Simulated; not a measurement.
The cost of calculations on SeS3

SeS3 has 4 atoms, and is taken here with a charge of −1 and with spin multiplicity 2. A run at the CCSD(T)/def2-SVPD level (122 basis functions) took 33 s, on 2 threads of an Intel Xeon 6975P-C (Granite Rapids), building on an earlier run.

Neighbour distances: Se–S 2.13 to 2.32 Å, S–S 2.01 Å. Single points, run with an electronic-structure code. Settings: unrestricted; no search from other starts. Each run used 2 threads of an Intel Xeon 6975P-C (Granite Rapids).

Method     Basis                       Energy (hartree)  Correlation energy (hartree)  Wall time  Notes
LDA        def2-TZVPD (195 functions)  −3588.77721       –                             1.7 s      started from an earlier run
PBE-D4     def2-TZVPD (195 functions)  −3595.42923       –                             3.0 s      started from an earlier run
r²SCAN-D4  def2-TZVPD (195 functions)  −3596.18791       –                             7.5 s      started from an earlier run
HF         def2-TZVPD (195 functions)  −3592.52681       –                             13 s       started from an earlier run
B3LYP-D4   6-31G (66 functions)        −3595.80542       –                             1.4 s
PBE0-D4    def2-TZVPD (195 functions)  −3595.57595       –                             7.5 s      started from an earlier run
B2PLYP     def2-TZVPD (195 functions)  −3595.50979       –                             13 s       24 frozen orbitals; started from an earlier run
MP2        def2-TZVPD (195 functions)  −3593.30793       −0.78106                      6.5 s      24 frozen orbitals; started from an earlier run
RPA@PBE    def2-TZVPD (195 functions)  −3593.72763       −1.27970                      6.0 s      24 frozen orbitals; started from an earlier run
CCSD(T)    def2-SVPD (122 functions)   −3592.54024       −0.71731                      33 s       24 frozen orbitals; started from an earlier run

No ratio to PBE-D4/def2-TZVPD is drawn for the higher levels, because of different settings or a start from an earlier run. The T1 diagnostic reaches 0.047, so coupled cluster is less dependable here than usual.

The CCSD(T)/def2-SVPD run was launched with:
    dft run in.yaml --threads 2 --pin off --events-out ev --progress --plain --max-ram 4352MiB

Times are wall-clock times, each measured once on a shared host, where other jobs can slow it. The times of the program are those of a development build of December 2026. Results belong to these settings; their convergence is not shown here.
